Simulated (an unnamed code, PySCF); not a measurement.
C4H4N2: results and run times by method

C4H4N2 (SMILES c1ccnnc1) has 10 atoms, and is taken here as neutral and with spin multiplicity 1. A run at the CCSD(T)/def2-TZVPP level (242 basis functions) took 2.1 min in the unnamed code, on 4 threads of an Arm Neoverse V2.

Neighbour distances: N–N 1.32 Å, C–N 1.33 Å, C–C 1.38 to 1.39 Å, C–H 1.08 to 1.09 Å. Single points, run with the unnamed code. Hardware for each run: 4 threads of an Arm Neoverse V2.

Method     Basis                       Energy (hartree)  Correlation energy (hartree)  HOMO–LUMO gap (eV)  Dipole (D)  Wall time  Notes
BLYP-D4    def2-TZVPP (242 functions)  −264.32208        –                             2.80                –           2.0 s
revPBE-D4  def2-TZVPP (242 functions)  −264.34894        –                             2.79                –           2.0 s
B97M-V     def2-TZVPP (242 functions)  −264.37742        –                             3.57                –           8.0 s
r²SCAN-D4  def2-TZVPP (242 functions)  −264.23831        –                             3.22                4.12        4.2 s      also forces
HSE06-D4   def2-TZVPP (242 functions)  −264.06817        –                             4.54                –           2.5 s
PBE0-D4    def2-TZVPP (242 functions)  −264.08252        –                             5.33                –           2.4 s
ωB97X-V    def2-TZVPP (242 functions)  −264.30378        –                             10.01               –           6.0 s
PBE-QIDH   def2-TZVPP (242 functions)  −264.02690        –                             –                   –           5.5 s      6 frozen orbitals
MP2        def2-QZVPP (462 functions)  −263.84167        −1.08458                      –                   –           22 s       6 frozen orbitals
RPA@PBE    def2-TZVPP (242 functions)  −264.27266        −1.58064                      –                   –           5.5 s      6 frozen orbitals
CCSD(T)    def2-TZVPP (242 functions)  −263.83091        −1.08499                      –                   –           2.1 min    6 frozen orbitals

With matching settings and hardware, PBE-QIDH/def2-TZVPP took about 2.7 times as long as BLYP-D4/def2-TZVPP, RPA@PBE/def2-TZVPP about 2.7 times and CCSD(T)/def2-TZVPP about 63 times. No ratio to BLYP-D4/def2-TZVPP is drawn for r²SCAN-D4/def2-TZVPP or MP2/def2-QZVPP, since the runs differ in settings.

Another geometry was used too. Neighbour distances: N–N 1.30 Å, C–N 1.32 Å, C–C 1.38 to 1.39 Å, C–H 1.08 Å. Single points, run with PySCF 2.14.0.

Method     Basis                     Energy (hartree)  HOMO–LUMO gap (eV)  Dipole (D)  Hardware                   Notes
PBE        pcseg-1 (104 functions)   −263.91707        2.60                4.06        1 thread, Arm Neoverse V2  also forces
HF         def2-SVP (104 functions)  −262.44781        13.06               4.37        1 thread, Arm Neoverse V2  also forces
PBE0       def2-SVP (104 functions)  −263.78377        5.10                4.07        1 thread, Arm Neoverse V2  also forces
B2PLYP     def2-SVP (104 functions)  −263.81337        –                   –           1 thread, Arm Neoverse V1  6 frozen orbitals
G₀W₀@PBE0  6-31+G* (116 functions)   –                 9.19                –           1 thread, Arm Neoverse V2

The GW gap is that between quasiparticle levels.

Another geometry was used too. Neighbour distances: N–N 1.32 Å, C–N 1.33 Å, C–C 1.38 to 1.40 Å, C–H 1.09 Å. NMR calculations, computed with PySCF 2.14.0 (with in-house routines). Settings: pcSseg-2 (272 functions); density fitting. Each one ran with 1 thread of an Arm Neoverse V2.

Method  Mean C shielding (ppm)  Mean H shielding (ppm)  HOMO–LUMO gap (eV)
KT3     46.8                    23.33                   3.08
PBE0    37.1                    22.83                   5.28

The CCSD(T)/def2-TZVPP run was launched with:
    dft run in.yaml --threads 4 --pin off --events-out ev --progress --plain --max-ram 10444MiB

Times are wall-clock times, each measured once on a host shared with other jobs, which makes it rough. The unnamed code was a development build of December 2026, and later builds may differ in speed. Unless noted, its times include a search for a lower state from other starts. Results belong to these settings; their convergence is not shown here.
